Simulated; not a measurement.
# What PBE and PBE-QIDH cost for Li8

Li8 has 8 atoms, and is taken here with a charge of −1 and with spin multiplicity 2. A run at the PBE-QIDH/def2-TZVPD level (136 basis functions) took 6.5 s, on 4 threads of an Arm Neoverse V2, building on an earlier run.

Neighbour distances: Li–Li 2.80 to 3.12 Å. Single points, computed with an electronic-structure code. Settings: def2-TZVPD (136 functions); unrestricted; no search from other starts; started from an earlier run. Each run used 4 threads of an Arm Neoverse V2.

| Method | Energy (hartree) | Wall time | Notes |
| --- | --- | --- | --- |
| PBE | −59.99495 | 3.9 s | also forces |
| r²SCAN | −60.12538 | 18 s |  |
| BHLYP | −60.11864 | 6.5 s |  |
| PBE0 | −60.02340 | 8.5 s |  |
| PBE-QIDH | −60.02747 | 6.5 s | no frozen orbitals |

No ratio to PBE is drawn for the higher levels, since the runs differ in settings. ⟨S²⟩ of the unrestricted determinant reaches 1.43, against 0.75 for a pure spin state.

The PBE-QIDH run was launched with `dft run in.yaml --threads 4 --pin off --events-out ev --progress --plain --max-ram 3916MiB`.

Each time is the wall time of a single run on a shared host, where other jobs can slow it. The times of the program are those of a development build of December 2026. The results hold for the settings shown, and need not be converged.
